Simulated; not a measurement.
How long does CCSD(T) take for NHSe?

NHSe has 3 atoms, and is taken here as neutral and with spin multiplicity 5, which need not be its ground state. A run at the CCSD(T)/def2-QZVPP level (176 basis functions) finished in 90 s, on 1 thread of an Arm Neoverse V1.

Neighbour distances: N–Se 1.80 Å, Se–H 1.48 Å. Single points, run with an electronic-structure code. Settings: def2-QZVPP (176 functions). Each run used 1 thread of an Arm Neoverse V1.

Method   Energy (hartree)  Correlation energy (hartree)  Wall time  Notes
BLYP     −2456.69789       –                             15 s       unrestricted
PBE      −2456.24705       –                             15 s       unrestricted
B97M-V   −2456.22085       –                             51 s       unrestricted
r²SCAN   −2456.63072       –                             34 s       unrestricted
HF       −2454.70537       –                             25 s       unrestricted
B3LYP    −2456.70470       –                             11 s       unrestricted
PBE0     −2456.32358       –                             11 s       unrestricted
ωB97M-V  −2456.50810       –                             49 s       unrestricted
B2PLYP   −2456.21293       –                             18 s       15 frozen orbitals; unrestricted
CCSD(T)  −2455.03562       −0.34516                      90 s       15 frozen orbitals; restricted open-shell

No ratio to PBE is drawn for the higher levels, because of different settings or searches for a lower state.

The CCSD(T) run was launched with:
    dft run in.yaml --threads 1 --pin off --events-out ev --progress --plain --max-ram 2393MiB

Times are wall-clock times, each measured once on a host shared with other jobs, which makes it rough. The times of the program are those of a development build of December 2026. Unless noted, its times include a search for a lower state from other starts. Results belong to these settings; their convergence is not shown here.
